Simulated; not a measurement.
# The cost of calculations on Mg32O32F

The system is a supercell of composition Mg32O32F. A run at the HSE06 level (65 atoms, 1×1×1 k mesh) needed 42 s, on one NVIDIA H100 GPU and 2 threads of an AMD EPYC 7R13 (Zen 3). Every run below took under a minute.

Cell: 65 atoms, edges of 8.429 Å, angles of 90°, 9.21 Å³ per atom. Single points with forces, populations and analysis of states, computed with an electronic-structure code. Settings: spin-polarised. Each one ran with one NVIDIA H100 GPU and 2 threads of an AMD EPYC 7R13 (Zen 3).
- PBE (plane waves to 420 eV with PAW; 1×1×1 shifted mesh; symmetry off): 5.0 s; gap 1.46 eV, largest force 0.049 eV/Å, net moment 1.00 μB
- r²SCAN (plane waves to 500 eV with PAW; 1×1×1 shifted mesh; symmetry off): 10 s; gap 2.40 eV, largest force 0.132 eV/Å, net moment 1.00 μB
- HSE06 (plane waves to 420 eV with PAW; 1×1×1 mesh): 42 s; gap 3.78 eV, largest force 0.306 eV/Å, net moment 1.00 μB

No ratio to PBE is drawn for r²SCAN or HSE06, since the runs differ in settings.

The HSE06 run was launched with `dft run in.yaml --threads 2 --pin off --max-ram 20900MiB --runs-dir r --events-out ev --progress --plain --backend cuda --devices 0, --max-vram 18GiB`.

Each time is the wall time of a single run on a host shared with other jobs, which makes it rough. Other jobs may have used the GPU too. The program was a development build of December 2026, and later builds may differ in speed. With spin, its times can include a search for a lower state. Gaps lie between the cell's highest filled and lowest empty level on the k mesh. The 1×1×1 mesh is coarse, and a denser one would cost more. The results hold for the settings shown, and need not be converged.
